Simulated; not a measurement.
# Ga2N2H6F2 at 3 levels of theory: results, times and hardware

Ga2N2H6F2 has 12 atoms, and is taken here as neutral and with spin multiplicity 1. A run at the CCSD(T)/def2-SVP level (150 basis functions) needed 99 s, on 2 threads of an Arm Neoverse V1.

Neighbour distances include: Ga–Ga 2.89 Å, Ga–F 1.76 Å, Ga–N 1.96 to 2.04 Å, Ga–H 1.56 Å. Single points, computed with an electronic-structure code. Each run used 2 threads of an Arm Neoverse V1.
- MP2 (def2-TZVPP, 304 functions; 22 frozen orbitals): 19 s; energy −4159.52357 hartree, correlation energy −1.41000 hartree
- CCSD(T) (def2-SVP, 150 functions; 22 frozen orbitals): 99 s; energy −4158.43337 hartree, correlation energy −1.20298 hartree

No ratio is drawn from the two times, since the runs differ in settings.

Another geometry was used too. Neighbour distances include: Ga–Ga 2.82 Å, Ga–F 1.74 Å, Ga–N 1.98 to 2.05 Å, Ga–H 1.54 Å. Single point, run with an electronic-structure code. Settings: def2-SVP (150 functions); no search from other starts. r²SCAN-D4 took 4.5 s on 2 threads of an Arm Neoverse V1. Result: energy −4161.81679 hartree, HOMO–LUMO gap 7.18 eV.

The CCSD(T)/def2-SVP run was launched with `dft run input.yaml --threads 2 --pin off --max-ram 6090MiB --events-out events.jsonl --progress --plain --runs-dir runs`.

Times are wall-clock times, each measured once on a host shared with other jobs, which makes it rough. The program was a development build of December 2026, and later builds may differ in speed. Unless noted, its times include a search for a lower state from other starts. Results belong to these settings; their convergence is not shown here.
